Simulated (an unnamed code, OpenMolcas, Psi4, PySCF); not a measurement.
# BBr2F at 19 levels of theory: results, times and hardware

BBr2F (SMILES FB(Br)Br) has 4 atoms, and is taken here as neutral and with spin multiplicity 1. A run at the CCSD(T)/def2-TZVPP level (158 basis functions) finished in 6.5 s in the unnamed code, on 4 threads of an Intel Xeon 6975P-C (Granite Rapids).

Neighbour distances: B–Br 1.90 Å, B–F 1.31 Å. Single points, run with the unnamed code. Each one ran with 4 threads of an Intel Xeon 6975P-C (Granite Rapids).

| Method | Basis | Energy (hartree) | Correlation energy (hartree) | HOMO–LUMO gap (eV) | Dipole (D) | Wall time | Notes |
| --- | --- | --- | --- | --- | --- | --- | --- |
| LDA | def2-TZVPP (158 functions) | −5265.17057 | – | 4.93 | – | 0.35 s |  |
| BLYP-D4 | def2-TZVPP (158 functions) | −5273.22941 | – | 5.04 | – | 0.55 s |  |
| B97M-V | def2-TZVPP (158 functions) | −5272.23923 | – | 5.90 | – | 1.7 s |  |
| r²SCAN-D4 | def2-TZVPP (158 functions) | −5273.10429 | – | 5.69 | 0.26 | 1.2 s | also forces |
| HF | cc-pVTZ (146 functions) | −5269.22891 | – | – | – | 1.9 s |  |
| CAM-B3LYP-D4 | def2-TZVPP (158 functions) | −5273.40354 | – | 9.76 | – | 1.0 s |  |
| HSE06-D4 | def2-TZVPP (158 functions) | −5272.47057 | – | 6.50 | – | 0.95 s |  |
| PBE0-D4 | def2-TZVPP (158 functions) | −5272.46719 | – | 7.29 | – | 0.85 s |  |
| B2PLYP | def2-TZVPP (158 functions) | −5272.34759 | – | – | – | 1.4 s | 20 frozen orbitals |
| MP2 | def2-QZVPP (292 functions) | −5270.80354 | −1.55763 | – | – | 4.4 s | 20 frozen orbitals |
| RPA@PBE | def2-TZVPP (158 functions) | −5270.41150 | −1.32378 | – | – | 1.1 s | 20 frozen orbitals |
| CCSD(T) | def2-TZVPP (158 functions) | −5270.07339 | −0.93139 | – | – | 6.5 s | 20 frozen orbitals |

With matching settings and hardware, B2PLYP/def2-TZVPP took about 0.82 times as long as B97M-V/def2-TZVPP, RPA@PBE/def2-TZVPP about 0.68 times and CCSD(T)/def2-TZVPP about 3.8 times. A ratio under one can come from fewer iterations or a quieter host. No ratio to B97M-V/def2-TZVPP is drawn for HSE06-D4/def2-TZVPP, PBE0-D4/def2-TZVPP or MP2/def2-QZVPP, because of different settings or a very short run.

The geometry is the same as above. Single points, computed with Psi4 1.11. Settings: cc-pVDZ (82 functions).

| Method | Energy (hartree) | Correlation energy (hartree) | HOMO–LUMO gap (eV) | Dipole (D) | Hardware | Notes |
| --- | --- | --- | --- | --- | --- | --- |
| PBE | −5272.17728 | – | 5.11 | 0.16 | 1 thread, AMD EPYC 7R43 (Zen 3) |  |
| r²SCAN | −5272.99911 | – | 5.77 | 0.14 | 1 thread, AMD EPYC 7R43 (Zen 3) | also forces |
| HF | −5269.03163 | – | 14.15 | 0.26 | 1 thread, Intel Xeon Platinum 8259CL (Cascade Lake) |  |
| ωB97M-V | −5272.76876 | – | 11.71 | 0.15 | 1 thread, AMD EPYC 7R43 (Zen 3) |  |
| B2PLYP | −5272.12814 | – | – | – | 1 thread, AMD EPYC 7R43 (Zen 3) | 20 frozen orbitals; density fitting for correlation |
| MP2 | −5269.55483 | −0.52320 | – | – | 1 thread, Intel Xeon Platinum 8259CL (Cascade Lake) | 20 frozen orbitals |
| MP3 | −5269.56845 | −0.53682 | – | – | 1 thread, AMD EPYC 7R43 (Zen 3) | 20 frozen orbitals |
| CCSD | −5269.57354 | −0.54191 | – | – | 1 thread, Intel Xeon Platinum 8259CL (Cascade Lake) | 20 frozen orbitals |

MP2 gives 97 % of the correlation energy of CCSD.

The geometry is the same as above. Single points, computed with PySCF 2.14.0. Settings: cc-pVDZ (82 functions). Hardware for each run: 1 thread of an Arm Neoverse V2.

| Method | Energy (hartree) | Correlation energy (hartree) | HOMO–LUMO gap (eV) | Dipole (D) | Notes |
| --- | --- | --- | --- | --- | --- |
| PBE | −5272.17728 | – | 5.11 | 0.16 |  |
| r²SCAN | −5272.99876 | – | 5.77 | 0.14 |  |
| B3LYP | −5273.13755 | – | 6.90 | 0.22 |  |
| B2PLYP | −5272.12811 | – | – | – | 20 frozen orbitals |
| CCSD(T) | −5269.58681 | −0.55518 | – | – | 20 frozen orbitals |

The geometry is the same as above. Single points, run with OpenMolcas 26.06. Settings: cc-pVDZ (82 functions). Each one ran with 1 thread of an Arm Neoverse V1.

| Method | Energy (hartree) | Correlation energy (hartree) | HOMO–LUMO gap (eV) | Dipole (D) | Notes |
| --- | --- | --- | --- | --- | --- |
| PBE | −5272.17727 | – | 5.11 | 0.16 | also forces |
| r²SCAN | −5272.99889 | – | 5.77 | 0.14 | also forces |
| HF | −5269.03163 | – | 14.15 | 0.26 | also forces |
| PBE0 | −5272.36092 | – | 7.37 | 0.20 | also forces |
| B2PLYP | −5272.12810 | – | – | – | 20 frozen orbitals |
| MP2 | −5269.55483 | −0.52320 | – | – | 20 frozen orbitals |
| CCSD(T) | −5269.58681 | −0.55518 | – | – | 20 frozen orbitals |

MP2 gives 94 % of the correlation energy of CCSD(T).

The CCSD(T)/def2-TZVPP run was launched with `dft run in.yaml --threads 4 --pin off --events-out ev --progress --plain --max-ram 10444MiB`.

Each time is the wall time of a single run on a shared host, where other jobs can slow it. The times of the unnamed code are those of a development build of December 2026. Unless noted, its times include a search for a lower state from other starts. The results hold for the settings shown, and need not be converged.
